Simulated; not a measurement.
# The cost of calculations on CHCl2Si

CHCl2Si has 5 atoms, and is taken here as neutral and with spin multiplicity 2. A run at the CCSD(T)/def2-SVP level (73 basis functions) took 25 s, on 1 thread of an Arm Neoverse V1.

Neighbour distances: Si–Cl 2.05 to 2.06 Å, Si–C 1.89 Å, Si–H 1.48 Å. Single points, computed with an electronic-structure code. Settings: def2-SVP (73 functions); unrestricted. Each run used 1 thread of an Arm Neoverse V1.

| Method | Energy (hartree) | Correlation energy (hartree) | Wall time | Notes |
| --- | --- | --- | --- | --- |
| PBE | −1247.49180 | – | 21 s |  |
| r²SCAN | −1247.97288 | – | 53 s |  |
| HF | −1245.90549 | – | 11 s |  |
| B3LYP | −1248.11810 | – | 21 s |  |
| ωB97M-V | −1247.99832 | – | 62 s |  |
| MP2 | −1246.31617 | −0.41068 | 12 s | 16 frozen orbitals |
| CCSD(T) | −1246.38366 | −0.47817 | 25 s | 16 frozen orbitals |

No ratio to PBE is drawn for the higher levels, because of different settings or searches for a lower state. ⟨S²⟩ of the unrestricted determinant reaches 1.39, against 0.75 for a pure spin state. MP2 gives 86 % of the correlation energy of CCSD(T).

The CCSD(T) run was launched with `dft run input.yaml --threads 1 --pin off --max-ram 3480MiB --events-out events.jsonl --progress --plain --runs-dir runs`.

Times are wall-clock times, each measured once on a host shared with other jobs, which makes it rough. The program was a development build of December 2026, and later builds may differ in speed. Unless noted, its times include a search for a lower state from other starts. The results hold for the settings shown, and need not be converged.
